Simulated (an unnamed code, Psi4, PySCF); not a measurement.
# How long does B2PLYP take for AlF3?

AlF3 has 4 atoms, and is taken here with a charge of +1 and with spin multiplicity 2.

Neighbour distances: Al–F 1.63 Å. Single points, run with the unnamed code. Settings: STO-3G (24 functions); unrestricted. Hardware for each run: 1 thread of an Arm Neoverse V1.

| Method | Energy (hartree) | Correlation energy (hartree) | Wall time | Notes |
| --- | --- | --- | --- | --- |
| BLYP | −534.41358 | – | 5.7 s |  |
| PBE | −534.08836 | – | 6.3 s |  |
| r²SCAN | −534.41482 | – | 22 s |  |
| HF | −532.95307 | – | 0.52 s |  |
| B3LYP | −534.47304 | – | 5.1 s |  |
| HSE06 | −534.12523 | – | 9.6 s |  |
| PBE0 | −534.13909 | – | 5.7 s |  |
| B2PLYP | −534.02815 | – | 6.9 s | 8 frozen orbitals |
| MP2 | −533.02342 | −0.07035 | 0.72 s | 8 frozen orbitals |
| RPA@PBE | −533.20058 | −0.37407 | 11 s | 8 frozen orbitals |
| CCSD(T) | −533.05083 | −0.09776 | 1.2 s | 8 frozen orbitals |
| CCSDT | −533.05302 | −0.09995 | 14 s | 8 frozen orbitals |
| CCSDT(Q) | −533.05445 | −0.10139 | 15 s | 8 frozen orbitals |

No ratio to PBE is drawn for the higher levels, because of different settings or searches for a lower state. CCSDT(Q) lies 3.62 millihartree below CCSD(T). The T1 diagnostic reaches 0.048, so coupled cluster is less dependable here than usual.

The geometry is the same as above. Single points, computed with Psi4 1.11. Settings: 6-311+G** (96 functions); unrestricted. Each one ran with 1 thread of an Intel Xeon Platinum 8259CL (Cascade Lake).

| Method | Energy (hartree) | Notes |
| --- | --- | --- |
| ωB97M-V | −541.64767 |  |
| B2PLYP | −541.42996 | 8 frozen orbitals; density fitting for correlation |

Another geometry was used too. Neighbour distances: Al–F 1.65 Å. Single points, run with PySCF 2.14.0 (with in-house routines). Settings: ma-def2-TZVP (146 functions); unrestricted; density fitting. Each run used 1 thread of an Intel Xeon at 2.8 GHz.

| Method | Energy (hartree) |
| --- | --- |
| PBE-D3(BJ) | −541.41946 |
| TPSS-D3(BJ) | −541.86935 |
| PBE0-D3(BJ) | −541.40661 |

The B2PLYP/6-311+G** run was launched with `python calc.py`.

Times are wall-clock times, each measured once on a shared host, where other jobs can slow it. The unnamed code was a development build of December 2026, and later builds may differ in speed. Unless noted, its times include a search for a lower state from other starts. Results belong to these settings; their convergence is not shown here.
